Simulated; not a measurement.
# AlGeHClF2: results and run times by method

AlGeHClF2 has 6 atoms, and is taken here as neutral and with spin multiplicity 2. A run at the CCSD(T)/def2-SVP level (101 basis functions) took 27 s, on 2 threads of an Intel Xeon Platinum 8259CL (Cascade Lake). Every run below took under a minute.

Neighbour distances include: Al–Ge 2.98 Å, Ge–F 2.03 Å, Al–Cl 2.10 Å, Al–F 1.81 Å. Single points, run with an electronic-structure code. Settings: unrestricted. Hardware for each run: 2 threads of an Intel Xeon Platinum 8259CL (Cascade Lake).

| Method | Basis | Energy (hartree) | Correlation energy (hartree) | Dipole (D) | Wall time | Notes |
| --- | --- | --- | --- | --- | --- | --- |
| PBE0 | def2-TZVPD (232 functions) | −2979.49995 | – | 3.10 | 24 s | also forces |
| MP2 | def2-TZVPP (208 functions) | −2977.53971 | −0.97677 | – | 14 s | 21 frozen orbitals |
| CCSD(T) | def2-SVP (101 functions) | −2976.60531 | −0.79776 | – | 27 s | 21 frozen orbitals |

No ratio to PBE0/def2-TZVPD is drawn for MP2/def2-TZVPP or CCSD(T)/def2-SVP, since the runs differ in settings.

Another geometry was used too. Neighbour distances include: Al–Ge 2.92 Å, Ge–F 2.17 Å, Al–Cl 2.02 Å, Al–F 1.79 Å. Single point, computed with an electronic-structure code. Settings: def2-SVP (101 functions); unrestricted; no search from other starts. r²SCAN-D4 took 3.6 s on 2 threads of an Intel Xeon Platinum 8259CL (Cascade Lake). Result: energy −2979.31221 hartree.

The CCSD(T)/def2-SVP run was launched with `dft run input.yaml --threads 2 --pin off --max-ram 4350MiB --events-out events.jsonl --progress --plain --runs-dir runs`.

Times are wall-clock times, each measured once on a host shared with other jobs, which makes it rough. The times of the program are those of a development build of December 2026. Unless noted, its times include a search for a lower state from other starts. The results hold for the settings shown, and need not be converged.
